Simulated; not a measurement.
# Timings for CH5BFN: HSE06 and B2PLYP

CH5BFN has 9 atoms, and is taken here as neutral and with spin multiplicity 3, which need not be its ground state. A run at the B2PLYP/aug-pcseg-2 level (299 basis functions) needed 67 s, on 2 threads of an Arm Neoverse V1.

Neighbour distances include: C–F 1.32 Å, C–N 1.31 Å, B–C 1.55 Å, N–H 1.01 Å. Single point with forces, run with an electronic-structure code. Settings: ANO-RCC-VTZP (190 functions); unrestricted. HSE06 took 80 s on 2 threads of an Arm Neoverse V1. Result: energy −220.32660 hartree, dipole 2.78 D.

Another geometry was used too. Neighbour distances include: C–F 1.29 Å, C–N 1.29 Å, B–C 1.69 Å, N–H 1.01 to 1.19 Å. The geometry need not be a minimum. Single point, computed with an electronic-structure code. Settings: aug-pcseg-2 (299 functions); unrestricted. B2PLYP (4 frozen orbitals) took 67 s on 2 threads of an Arm Neoverse V1. Result: energy −220.20152 hartree.

The B2PLYP/aug-pcseg-2 run was launched with `dft run in.yaml --threads 2 --pin off --events-out ev --progress --plain --max-ram 4352MiB`.

Times are wall-clock times, each measured once on a host shared with other jobs, which makes it rough. The times of the program are those of a development build of December 2026. Unless noted, its times include a search for a lower state from other starts. The results hold for the settings shown, and need not be converged.
